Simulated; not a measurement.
# Timings for GaGe2H3: HF and r²SCAN

GaGe2H3 has 6 atoms, and is taken here as neutral and with spin multiplicity 1. A run at the r²SCAN-D4/def2-SVP level (111 basis functions) took 1.9 s, on 2 threads of an Arm Neoverse V2. Every run below took under ten seconds.

Neighbour distances: Ge–Ge 2.47 Å, Ge–H 1.76 Å. No bond of normal length joins Ga, Ge2H, H and H, which come within 1.91 Å. Single points, computed with an electronic-structure code. Hardware for each run: 2 threads of an Arm Neoverse V2.

| Method | Basis | Energy (hartree) | Wall time | Notes |
| --- | --- | --- | --- | --- |
| r²SCAN-D4 | def2-SVP (111 functions) | −6079.80567 | 1.9 s | no search from other starts |
| HF | STO-3G (57 functions) | −6005.83449 | 2.1 s |  |

No cost ratio is given, since the runs differ in settings.

The r²SCAN-D4/def2-SVP run was launched with `dft run input.yaml --threads 2 --pin off --max-ram 4350MiB --events-out events.jsonl --progress --plain --runs-dir runs`.

Times are wall-clock times, each measured once on a shared host, where other jobs can slow it. The times of the program are those of a development build of December 2026. Unless noted, its times include a search for a lower state from other starts. The results hold for the settings shown, and need not be converged.
